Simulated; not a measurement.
# C5H5BrS: results and run times by method

C5H5BrS (SMILES SC1=CC=CC1Br) has 12 atoms, and is taken here as neutral and with spin multiplicity 1. A run at the CCSD(T)/def2-SVP level (145 basis functions) needed 47 s, on 2 threads of an Intel Xeon at 2.7 GHz. Every run below took under a minute.

Neighbour distances include: C–Br 1.95 Å, C–S 1.74 Å, C–C 1.35 to 1.51 Å, S–H 1.35 Å. Single points, run with an electronic-structure code. Hardware for each run: 2 threads of an Intel Xeon at 2.7 GHz.

| Method | Basis | Energy (hartree) | Correlation energy (hartree) | Wall time | Notes |
| --- | --- | --- | --- | --- | --- |
| MP2 | def2-TZVPP (315 functions) | −3163.48176 | −1.24907 | 21 s | 19 frozen orbitals |
| CCSD(T) | def2-SVP (145 functions) | −3162.67476 | −1.10818 | 47 s | 19 frozen orbitals |

No cost ratio is given, since the runs differ in settings.

Another geometry was used too. Neighbour distances include: C–Br 1.97 Å, C–S 1.74 Å, C–C 1.34 to 1.50 Å, S–H 1.33 Å. Single point, run with an electronic-structure code. Settings: def2-SVP (145 functions); no search from other starts. r²SCAN-D4 took 3.3 s on 2 threads of an Intel Xeon at 2.7 GHz. Result: energy −3165.12267 hartree, HOMO–LUMO gap 2.68 eV.

The CCSD(T)/def2-SVP run was launched with `dft run input.yaml --threads 2 --pin off --max-ram 5220MiB --events-out events.jsonl --progress --plain --runs-dir runs`.

Each time is the wall time of a single run on a host shared with other jobs, which makes it rough. The program was a development build of December 2026, and later builds may differ in speed. Unless noted, its times include a search for a lower state from other starts. The results hold for the settings shown, and need not be converged.
